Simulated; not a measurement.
# CHBInO: results and run times by method

CHBInO (SMILES O=B[CH][In]) has 5 atoms, and is taken here as neutral and with spin multiplicity 2. A run at the CCSD(T)/def2-SVP level (73 basis functions) needed 16 s, on 1 thread of an Intel Xeon 6975P-C (Granite Rapids). Every run below took under a minute.

Neighbour distances: In–C 2.28 Å, B–O 1.22 Å, B–C 1.49 Å, C–H 1.10 Å. Single points, run with an electronic-structure code. Settings: unrestricted; core potential. Each run used 1 thread of an Intel Xeon 6975P-C (Granite Rapids).
- PBE0 (def2-TZVPD, 179 functions; also forces): 9.9 s; energy −328.81466 hartree, dipole 5.04 D
- MP2 (def2-TZVPP, 157 functions; 7 frozen orbitals): 29 s; energy −328.00976 hartree, correlation energy −0.71776 hartree
- CCSD(T) (def2-SVP, 73 functions; 7 frozen orbitals): 16 s; energy −327.59920 hartree, correlation energy −0.47385 hartree

No ratio to PBE0/def2-TZVPD is drawn for MP2/def2-TZVPP or CCSD(T)/def2-SVP, since the runs differ in settings.

Another geometry was used too. Neighbour distances: In–C 2.32 Å, B–O 1.21 Å, B–C 1.49 Å, C–H 1.09 Å. Single point, run with an electronic-structure code. Settings: def2-SVP (73 functions); unrestricted; no search from other starts; core potential. r²SCAN-D4 took 2.2 s on 1 thread of an Intel Xeon 6975P-C (Granite Rapids). Result: energy −328.80754 hartree.

The CCSD(T)/def2-SVP run was launched with `dft run input.yaml --threads 1 --pin off --max-ram 2610MiB --events-out events.jsonl --progress --plain --runs-dir runs`.

Times are wall-clock times, each measured once on a host shared with other jobs, which makes it rough. The program was a development build of December 2026, and later builds may differ in speed. Unless noted, its times include a search for a lower state from other starts. Results belong to these settings; their convergence is not shown here.
